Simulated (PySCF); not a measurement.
# How long does PBE0 take for C7H17O5P?

C7H17O5P (SMILES COP(=O)(OC)OCCCC(C)O) has 30 atoms, and is taken here as neutral and with spin multiplicity 1. An NMR calculation at the PBE0/pcSseg-2 level (713 basis functions) took 40 s in PySCF, on 2 threads of an AMD EPYC 9R45 (Zen 5).

Neighbour distances include: P–O 1.48 to 1.60 Å, C–O 1.41 to 1.43 Å, C–C 1.51 to 1.52 Å, O–H 0.96 Å. NMR calculations, computed with PySCF 2.14.0 (with in-house routines). Settings: pcSseg-2 (713 functions); density fitting. Each run used 2 threads of an AMD EPYC 9R45 (Zen 5).
- KT3: 20 s; mean C shielding 131.3 ppm, mean H shielding 28.80 ppm, HOMO–LUMO gap 5.98 eV
- PBE0: 40 s; mean C shielding 134.5 ppm, mean H shielding 28.73 ppm, HOMO–LUMO gap 8.33 eV

No cost ratio is given, since the runs differ in settings.

Times are wall-clock times, each measured once on a shared host, where other jobs can slow it. Results belong to these settings; their convergence is not shown here.
